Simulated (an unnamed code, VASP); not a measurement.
What r²SCAN cost for Cd2P3I

The system is a crystal of composition Cd2P3I. A relaxation of cell and atoms at the r²SCAN+rVV10 level (6 atoms, 6×6×6 k mesh) needed 82 s in the unnamed code, on 2 threads of an AMD EPYC 7R13 (Zen 3).

Starting cell: 6 atoms, space group R-3m, edges of 8.035 Å, angles of 33.6°, 23.64 Å³ per atom. Relaxation of cell and atoms, run with the unnamed code. Settings: plane waves to 500 eV with PAW; a 6×6×6 k mesh; no spin polarisation. r²SCAN+rVV10 took 82 s on 2 threads of an AMD EPYC 7R13 (Zen 3). Result: relaxed volume 23.94 Å³/atom, no gap.

Another cell: 6 atoms, space group R-3m, edges of 8.050 Å, angles of 33.6°, 23.67 Å³ per atom. Single point with forces and stress, computed with VASP 6.6.1. Settings: plane waves to 500 eV with PAW (Cd, I, P); a 4×4×4 k mesh; no spin polarisation; PBEsol. Result: no gap, pressure 0.2 GPa, largest force 0.020 eV/Å.

The r²SCAN+rVV10 run was launched with:
    dft run input.yaml --threads 2 --pin off --max-ram 20275MiB --backend cpu --events-out ev --progress --plain --runs-dir out

Times are wall-clock times, each measured once on a host shared with other jobs, which makes it rough. The times of the unnamed code are those of a development build of December 2026. Results belong to these settings; their convergence is not shown here.
